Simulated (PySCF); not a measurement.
How long does PBE0 take for C5H3BF2?

C5H3BF2 (SMILES CC#CC#CB(F)F) has 11 atoms, and is taken here as neutral and with spin multiplicity 1. An NMR calculation at the PBE0/aug-cc-pVDZ level (211 basis functions) finished in 18 s in PySCF, on 1 thread of an Arm Neoverse V2.

Neighbour distances: B–F 1.32 Å, C–C 1.21 to 1.44 Å, B–C 1.50 Å, C–H 1.09 Å. NMR calculations, computed with PySCF 2.14.0 (with in-house routines). Settings: density fitting. Each run used 1 thread of an Arm Neoverse V2.

Method  Basis                          Mean C shielding (ppm)  Mean H shielding (ppm)  HOMO–LUMO gap (eV)  Wall time  Notes
LDA     6-311+G(2d,p) (234 functions)  115.0                   29.37                   3.62                37 s       also field gradients and a triplet excitation
PBE     6-31G* (118 functions)         134.4                   30.36                   3.72                12 s
PBE0    aug-cc-pVDZ (211 functions)    136.2                   29.63                   5.59                18 s

No ratio to PBE/6-31G* is drawn for PBE0/aug-cc-pVDZ, since the runs differ in settings.

Times are wall-clock times, each measured once on a shared host, where other jobs can slow it. The results hold for the settings shown, and need not be converged.
